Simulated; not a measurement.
# How long does CCSD(T) take for C4H7FSi?

C4H7FSi (SMILES C=C[SiH](F)C=C) has 13 atoms, and is taken here as neutral and with spin multiplicity 1. A run at the CCSD(T)/def2-TZVPP level (295 basis functions) finished in 13 min, on 4 threads of an Arm Neoverse V2.

Neighbour distances include: Si–F 1.61 Å, Si–C 1.85 Å, C–C 1.33 Å, Si–H 1.49 Å. Single points, run with an electronic-structure code. Each run used 4 threads of an Arm Neoverse V2.

| Method | Basis | Energy (hartree) | Correlation energy (hartree) | HOMO–LUMO gap (eV) | Dipole (D) | Wall time | Notes |
| --- | --- | --- | --- | --- | --- | --- | --- |
| LDA | def2-TZVPP (295 functions) | −542.83460 | – | 5.05 | – | 1.4 s |  |
| BLYP-D4 | def2-TZVPP (295 functions) | −546.04958 | – | 5.13 | – | 2.3 s |  |
| B97M-V | def2-TZVPP (295 functions) | −546.00957 | – | 5.60 | – | 10 s |  |
| r²SCAN-D4 | def2-TZVPP (295 functions) | −545.94948 | – | 5.58 | 2.03 | 5.5 s | also forces |
| CAM-B3LYP-D4 | def2-TZVPP (295 functions) | −546.01663 | – | 9.76 | – | 4.0 s |  |
| HSE06-D4 | def2-TZVPP (295 functions) | −545.68487 | – | 6.49 | – | 3.7 s |  |
| PBE0-D4 | def2-TZVPP (295 functions) | −545.70559 | – | 7.27 | – | 3.5 s |  |
| PBE-QIDH | def2-TZVPP (295 functions) | −545.57742 | – | – | – | 7.0 s | 10 frozen orbitals |
| MP2 | def2-QZVPP (565 functions) | −545.17715 | −1.08424 | – | – | 29 s | 10 frozen orbitals |
| RPA@PBE | def2-TZVPP (295 functions) | −545.66296 | −1.65672 | – | – | 6.5 s | 10 frozen orbitals |
| CCSD(T) | def2-TZVPP (295 functions) | −545.17246 | −1.10050 | – | – | 13 min | 10 frozen orbitals |

With matching settings and hardware, PBE-QIDH/def2-TZVPP took about 4.8 times as long as LDA/def2-TZVPP, RPA@PBE/def2-TZVPP about 4.5 times and CCSD(T)/def2-TZVPP about 530 times. No ratio to LDA/def2-TZVPP is drawn for r²SCAN-D4/def2-TZVPP or MP2/def2-QZVPP, since the runs differ in settings.

The CCSD(T)/def2-TZVPP run was launched with `dft run in.yaml --threads 4 --pin off --events-out ev --progress --plain --max-ram 10444MiB`.

Times are wall-clock times, each measured once on a host shared with other jobs, which makes it rough. The program was a development build of December 2026, and later builds may differ in speed. Unless noted, its times include a search for a lower state from other starts. The results hold for the settings shown, and need not be converged.
